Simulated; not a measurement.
# C6H7NO at 3 levels of theory: results, times and hardware

C6H7NO (SMILES O=CN=C1C=CCC1) has 15 atoms, and is taken here as neutral and with spin multiplicity 1. A run at the CCSD(T)/def2-SVP level (147 basis functions) needed 82 s, on 2 threads of an Arm Neoverse V2. Every run below took under five minutes.

Neighbour distances: C–O 1.21 Å, C–N 1.28 to 1.39 Å, C–C 1.35 to 1.54 Å, C–H 1.09 to 1.12 Å. Single points, computed with an electronic-structure code. Each one ran with 2 threads of an Arm Neoverse V2.

| Method | Basis | Energy (hartree) | Correlation energy (hartree) | Wall time | Notes |
| --- | --- | --- | --- | --- | --- |
| MP2 | def2-TZVPP (346 functions) | −362.08383 | −1.37826 | 20 s | 8 frozen orbitals |
| CCSD(T) | def2-SVP (147 functions) | −361.52175 | −1.22568 | 82 s | 8 frozen orbitals |

No ratio is drawn from the two times, since the runs differ in settings.

Another geometry was used too. Neighbour distances: C–O 1.21 Å, C–N 1.26 to 1.34 Å, C–C 1.33 to 1.53 Å, C–H 1.08 to 1.11 Å. Single point, run with an electronic-structure code. Settings: def2-SVP (147 functions); no search from other starts. r²SCAN-D4 took 3.6 s on 2 threads of an Arm Neoverse V2. Result: energy −362.32044 hartree, HOMO–LUMO gap 3.30 eV.

The CCSD(T)/def2-SVP run was launched with `dft run input.yaml --threads 2 --pin off --max-ram 5220MiB --events-out events.jsonl --progress --plain --runs-dir runs`.

Times are wall-clock times, each measured once on a shared host, where other jobs can slow it. The times of the program are those of a development build of December 2026. Unless noted, its times include a search for a lower state from other starts. The results hold for the settings shown, and need not be converged.
